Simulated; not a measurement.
# C4H6ClF at 3 levels of theory: results, times and hardware

C4H6ClF (SMILES CC(=CCl)CF) has 12 atoms, and is taken here as neutral and with spin multiplicity 1. A run at the CCSD(T)/def2-SVP level (118 basis functions) finished in 6.3 s, on 2 threads of an Intel Xeon 6975P-C (Granite Rapids).

Neighbour distances: C–Cl 1.73 Å, C–F 1.37 Å, C–C 1.34 to 1.50 Å, C–H 1.09 to 1.11 Å. Single points, computed with an electronic-structure code. Each run used 2 threads of an Intel Xeon 6975P-C (Granite Rapids).
- MP2 (def2-TZVPP, 281 functions; 10 frozen orbitals): 5.4 s; energy −715.09439 hartree, correlation energy −1.10285 hartree
- CCSD(T) (def2-SVP, 118 functions; 10 frozen orbitals): 6.3 s; energy −714.48344 hartree, correlation energy −0.94706 hartree

No ratio is drawn from the two times, since the runs differ in settings.

Another geometry was used too. Neighbour distances: C–Cl 1.72 Å, C–F 1.38 Å, C–C 1.33 to 1.50 Å, C–H 1.08 to 1.10 Å. Single point, run with an electronic-structure code. Settings: def2-SVP (118 functions); no search from other starts. r²SCAN-D4 took 1.1 s on 2 threads of an Intel Xeon 6975P-C (Granite Rapids). Result: energy −715.54848 hartree.

The CCSD(T)/def2-SVP run was launched with `dft run input.yaml --threads 2 --pin off --max-ram 4350MiB --events-out events.jsonl --progress --plain --runs-dir runs`.

Times are wall-clock times, each measured once on a host shared with other jobs, which makes it rough. The program was a development build of December 2026, and later builds may differ in speed. Unless noted, its times include a search for a lower state from other starts. Results belong to these settings; their convergence is not shown here.
